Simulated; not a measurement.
# The cost of calculations on GaAlSiH3OCl

GaAlSiH3OCl has 8 atoms, and is taken here as neutral and with spin multiplicity 1. A run at the r²SCAN-D4/def2-SVP level (115 basis functions) finished in 3.3 s, on 2 threads of an AMD EPYC 7R43 (Zen 3). Every run below took under ten seconds.

Neighbour distances include: Ga–O 2.03 Å, Si–Cl 2.51 Å, Al–Cl 2.14 Å, Si–O 1.54 Å. Single points, computed with an electronic-structure code. Each one ran with 2 threads of an AMD EPYC 7R43 (Zen 3).

| Method | Basis | Energy (hartree) | HOMO–LUMO gap (eV) | Wall time | Notes |
| --- | --- | --- | --- | --- | --- |
| r²SCAN-D4 | def2-SVP (115 functions) | −2993.33177 | 2.91 | 3.3 s | no search from other starts |
| HF | STO-3G (53 functions) | −2955.66088 | – | 2.2 s |  |

No ratio is drawn from the two times, since the runs differ in settings.

The r²SCAN-D4/def2-SVP run was launched with `dft run input.yaml --threads 2 --pin off --max-ram 4350MiB --events-out events.jsonl --progress --plain --runs-dir runs`.

Each time is the wall time of a single run on a shared host, where other jobs can slow it. The program was a development build of December 2026, and later builds may differ in speed. Unless noted, its times include a search for a lower state from other starts. Results belong to these settings; their convergence is not shown here.
